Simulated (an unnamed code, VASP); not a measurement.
# What r²SCAN cost for CsSi2Sb3

The system is a crystal of composition CsSi2Sb3. A relaxation of cell and atoms at the r²SCAN+rVV10 level (6 atoms, 6×6×2 k mesh) took 41 min in VASP, with 1 MPI rank on an AMD EPYC (Zen 5).

Starting cell: 6 atoms, space group P3m1, edges of 4.166, 4.166 and 13.666 Å, angles of 90°, 90° and 120°, 34.23 Å³ per atom. Relaxation of cell and atoms, computed with VASP 6.6.1. Settings: plane waves to 550 eV with PAW (Cs_sv, Sb, Si); a 6×6×2 k mesh; no spin polarisation. r²SCAN+rVV10 took 41 min with 1 MPI rank on an AMD EPYC (Zen 5). Result: relaxed volume 34.76 Å³/atom, no gap.

The time of r²SCAN+rVV10 includes a first relaxation with PBE, which took 5.7 min.

Starting cell: 6 atoms, space group P3m1, edges of 4.504, 4.504 and 10.947 Å, angles of 90°, 90° and 120°, 32.06 Å³ per atom. Relaxation of cell and atoms, run with the unnamed code. Settings: plane waves to 420 eV with PAW; a 6×6×2 k mesh; no spin polarisation; PBEsol. Result: relaxed volume 34.23 Å³/atom, no gap.

Each step of the r²SCAN+rVV10 run was launched with `mpirun -np 1 vasp_std > vasp.out`.

Each time is the wall time of a single run on a shared host, where other jobs can slow it. The results hold for the settings shown, and need not be converged.
